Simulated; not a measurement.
# GeH2SO at 2 levels of theory: results, times and hardware

GeH2SO (SMILES [O-][GeH2][S]) has 5 atoms, and is taken here with a charge of −1 and with spin multiplicity 2. A run at the r²SCAN-D4/def2-SVPD level (104 basis functions) finished in 6.0 s, on 2 threads of an Intel Xeon Platinum 8259CL (Cascade Lake).

Neighbour distances: Ge–S 2.23 Å, Ge–O 1.62 Å, Ge–H 1.56 Å. Single points, run with an electronic-structure code. Settings: unrestricted. Hardware for each run: 2 threads of an Intel Xeon Platinum 8259CL (Cascade Lake).

| Method | Basis | Energy (hartree) | Wall time | Notes |
| --- | --- | --- | --- | --- |
| r²SCAN-D4 | def2-SVPD (104 functions) | −2551.14748 | 6.0 s | no search from other starts |
| HF | STO-3G (34 functions) | −2519.74354 | 1.3 s |  |

No ratio is drawn from the two times, since the runs differ in settings.

The r²SCAN-D4/def2-SVPD run was launched with `dft run input.yaml --threads 2 --pin off --max-ram 4350MiB --events-out events.jsonl --progress --plain --runs-dir runs`.

Each time is the wall time of a single run on a host shared with other jobs, which makes it rough. The times of the program are those of a development build of December 2026. Unless noted, its times include a search for a lower state from other starts. The results hold for the settings shown, and need not be converged.
